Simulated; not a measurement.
# C2H8FGaSi: results and run times by method

C2H8FGaSi (SMILES [CH3][Ga]([SiH3])[CH2]F) has 13 atoms, and is taken here as neutral and with spin multiplicity 1. A run at the CCSD(T)/def2-SVP level (132 basis functions) finished in 61 s, on 2 threads of an AMD EPYC (Zen 3).

Neighbour distances include: Ga–Si 2.43 Å, Ga–C 1.98 to 2.01 Å, C–F 1.39 Å, Si–H 1.50 Å. Single points, computed with an electronic-structure code. Each run used 2 threads of an AMD EPYC (Zen 3).
- MP2 (def2-TZVPP, 295 functions; 17 frozen orbitals): 26 s; energy −2393.03425 hartree, correlation energy −0.95839 hartree
- CCSD(T) (def2-SVP, 132 functions; 17 frozen orbitals): 61 s; energy −2392.36911 hartree, correlation energy −0.85844 hartree

No cost ratio is given, since the runs differ in settings.

Another geometry was used too. Neighbour distances include: Ga–Si 2.42 Å, Ga–C 2.05 to 2.07 Å, C–F 1.48 Å, Si–H 1.47 to 1.48 Å. Single point, computed with an electronic-structure code. Settings: def2-SVP (132 functions); no search from other starts. r²SCAN-D4 took 5.1 s on 2 threads of an AMD EPYC (Zen 3). Result: energy −2394.57919 hartree, HOMO–LUMO gap 4.53 eV.

The CCSD(T)/def2-SVP run was launched with `dft run input.yaml --threads 2 --pin off --max-ram 5220MiB --events-out events.jsonl --progress --plain --runs-dir runs`.

Each time is the wall time of a single run on a host shared with other jobs, which makes it rough. The program was a development build of December 2026, and later builds may differ in speed. Unless noted, its times include a search for a lower state from other starts. Results belong to these settings; their convergence is not shown here.
